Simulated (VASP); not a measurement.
# What PBE and r²SCAN cost for NiSi

The system is a crystal of composition NiSi. A relaxation of cell and atoms at the r²SCAN level (2 atoms, 16×16×16 k mesh) took 20 min in VASP, with 1 MPI rank on an Intel Xeon Platinum 8259CL (Cascade Lake).

Starting cell: 2 atoms, space group Fm-3m, edges of 3.256 Å, angles of 60°, 12.21 Å³ per atom. Relaxations of cell and atoms, computed with VASP 6.6.1. Settings: plane waves to 600 eV with PAW (Ni, Si); no spin polarisation. Hardware for each run: 1 MPI rank on an Intel Xeon Platinum 8259CL (Cascade Lake).

| Method | k mesh | Relaxed volume (Å³/atom) | Gap (eV) | Wall time |
| --- | --- | --- | --- | --- |
| LDA | 16×16×16 | 12.53 | none | 2.5 min |
| PBE | 15×15×15 | 13.31 | none | 2.9 min |
| r²SCAN | 16×16×16 | 13.01 | none | 20 min |

No ratio to PBE is drawn for r²SCAN, since the runs differ in settings. The cell relaxes to 13.01 Å³ per atom with r²SCAN, against 12.53 with LDA. The time of r²SCAN includes a first step with PBE, which took 84 s.

Each step of the r²SCAN run was launched with `mpirun -np 1 vasp_std > vasp.out`.

Times are wall-clock times, each measured once on a shared host, where other jobs can slow it. Results belong to these settings; their convergence is not shown here.
